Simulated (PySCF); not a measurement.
# The cost of calculations on P4SO2

P4SO2 has 7 atoms, and is taken here as neutral and with spin multiplicity 1. A run at the B3LYP/6-31G** level (118 basis functions) needed 4.0 min in PySCF, on 1 thread of an Intel Xeon at 2.5 GHz (Skylake/Cascade Lake). Every run below took under five minutes.

Neighbour distances: P–S 2.10 to 2.15 Å, P–P 2.27 Å, P–O 1.63 to 1.66 Å. Single points with forces, computed with PySCF 2.14.0. Each one ran with 1 thread of an Intel Xeon at 2.5 GHz (Skylake/Cascade Lake).

| Method | Basis | Energy (hartree) | HOMO–LUMO gap (eV) | Dipole (D) | Wall time |
| --- | --- | --- | --- | --- | --- |
| HF | def2-SVP (118 functions) | −1909.61277 | 11.32 | 0.99 | 53 s |
| B3LYP | 6-31G** (118 functions) | −1914.12591 | 4.92 | 0.93 | 4.0 min |
| PBE0 | def2-SVP (118 functions) | −1912.69394 | 5.41 | 0.74 | 3.5 min |

No ratio to HF/def2-SVP is drawn for B3LYP/6-31G** or PBE0/def2-SVP, because of different settings or possibly different loads on the hosts. A busy host probably lengthened the run of PBE0/def2-SVP.

The B3LYP/6-31G** run was launched with `OMP_NUM_THREADS=1 python job.py`.

Times are wall-clock times, each measured once on a shared host, where other jobs can slow it. Results belong to these settings; their convergence is not shown here.
